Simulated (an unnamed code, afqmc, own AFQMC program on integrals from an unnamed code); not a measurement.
# The cost of calculations on CHBrN

CHBrN has 4 atoms, and is taken here as neutral and with spin multiplicity 2. A run at the AFQMC/CISD/cc-pVTZ level (117 basis functions) finished in afqmc, on one NVIDIA H100 GPU and 2 threads of an AMD EPYC 7R13 (Zen 3), building on an earlier run.

Neighbour distances: C–N 1.16 Å, Br–H 1.42 Å. No bond of normal length joins HBr and CN, which come within 1.42 Å. The geometry need not be a minimum. Single points, run with the unnamed code.

| Method | Basis | Energy (hartree) | Correlation energy (hartree) | Wall time | Hardware | Notes |
| --- | --- | --- | --- | --- | --- | --- |
| PBE | cc-pVDZ (60 functions) | −2666.96415 | – | 10 s | 1 thread, AMD EPYC 7R13 (Zen 3) | unrestricted |
| r²SCAN | cc-pVTZ (117 functions) | −2667.48960 | – | 17 s | 1 thread, AMD EPYC 7R13 (Zen 3) | unrestricted |
| HF | cc-pVDZ (60 functions) | −2665.16278 | – | 2.6 s | 1 thread, AMD EPYC 7R13 (Zen 3) | unrestricted |
| B3LYP | cc-pVDZ (60 functions) | −2667.48420 | – | 9.1 s | 1 thread, AMD EPYC 7R13 (Zen 3) | unrestricted |
| PBE0 | cc-pVTZ (117 functions) | −2667.14195 | – | 11 s | 1 thread, AMD EPYC 7R13 (Zen 3) | unrestricted |
| ωB97M-V | cc-pVTZ (117 functions) | −2667.37426 | – | 19 s | 1 thread, AMD EPYC 7R13 (Zen 3) | unrestricted |
| B2PLYP | cc-pVDZ (60 functions) | −2666.93309 | – | 5.5 s | 1 thread, AMD EPYC 7R13 (Zen 3) | 16 frozen orbitals; unrestricted |
| RPA@PBE | cc-pVDZ (60 functions) | −2665.76073 | −0.64615 | 15 s | 1 thread, AMD EPYC 7R13 (Zen 3) | 16 frozen orbitals; unrestricted |
| SC-NEVPT2(3,3) | cc-pVDZ (60 functions) | −2665.55952 | – | 22 s | 1 thread, AMD EPYC 7R13 (Zen 3) | frozen core; restricted open-shell |
| CCSD(T) | def2-TZVPP (124 functions) | −2665.76656 | −0.54679 | 4.3 s | 1 × NVIDIA H100 + 1 thread, AMD EPYC 7R13 (Zen 3) | 16 frozen orbitals; unrestricted |
| CCSD(T) | def2-QZVPP (233 functions) | −2665.85619 | −0.58334 | 12 s | 1 × NVIDIA H100 + 1 thread, AMD EPYC 7R13 (Zen 3) | 16 frozen orbitals; unrestricted |
| CCSDT(Q) | cc-pVDZ (60 functions) | −2665.60017 | −0.43739 | 8.5 s | 1 × NVIDIA H100 + 2 threads, AMD EPYC 7R13 (Zen 3) | 16 frozen orbitals; unrestricted |

No ratio to PBE/cc-pVDZ is drawn for the higher levels, because of different hardware or settings or searches for a lower state. ⟨S²⟩ of the unrestricted determinant reaches 1.09, against 0.75 for a pure spin state. The T1 diagnostic reaches 0.057, so coupled cluster is less dependable here than usual. A busy host probably lengthened several of these runs.

The geometry is the same as above. Single point, computed with afqmc (an in-house AFQMC program). Settings: cc-pVTZ (117 functions); unrestricted; 17 correlated electrons; integrals made beforehand. AFQMC/CISD (phaseless, with the CISD trial state; statistical error 0.59 millihartree) result: energy −2665.81068 hartree.

The AFQMC/CISD/cc-pVTZ run was launched with `afqmc ham --method phaseless --trial cisd --walkers 1500 --populations 20 --least-time 60 --time-step 0.005 --steps-per-block 50 --equilibration-blocks 28 --max-blocks 4000 --target-error 0.00024 --factor-cut 1e-05 --start spin_pure --seed 9811 --release-times 0.24,0.51,0.99,1.5 --release-step 0.03 --release-every 4 --taylor-order 6`.

Times are wall-clock times, each measured once on a host shared with other jobs, which makes it rough. Other jobs may have used the GPU too. The times of the unnamed code are those of a development build of December 2026. Unless noted, its times include a search for a lower state from other starts. Results belong to these settings; their convergence is not shown here.
